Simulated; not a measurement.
# What PBE and r²SCAN cost for Hg2Sb2O7

The system is a periodic cell of composition Hg2Sb2O7. A run at the r²SCAN level (22 atoms, 6×6×6 k mesh) finished in 2.4 min, on 1 thread of an Arm Neoverse V1. Every run below took under five minutes.

Cell: 22 atoms, space group Fd-3m, edges of 7.359 Å, angles of 60°, 12.81 Å³ per atom. Single points with forces, stress, populations and field gradients, computed with an electronic-structure code. Settings: a 6×6×6 k mesh; no spin polarisation. Hardware for each run: 1 thread of an Arm Neoverse V1.

| Method | Basis | Gap (eV) | Pressure (GPa) | Largest force (eV/Å) | Wall time | Notes |
| --- | --- | --- | --- | --- | --- | --- |
| PBE | PAW, 420 eV | 0.04 | 6.9 | 0.291 | 69 s |  |
| r²SCAN | PAW, 500 eV | 0.51 | −0.5 | 0.013 | 2.4 min | also fields on a grid |

No ratio is drawn from the two times, since the runs differ in settings.

The r²SCAN run was launched with `dft run input.yaml --threads 1 --pin off --max-ram 2560MiB --backend cpu --events-out ev --progress --plain --runs-dir out`.

Times are wall-clock times, each measured once on a host shared with other jobs, which makes it rough. The times of the program are those of a development build of December 2026. Gaps are read on the k mesh, which can miss the band edges. The results hold for the settings shown, and need not be converged.
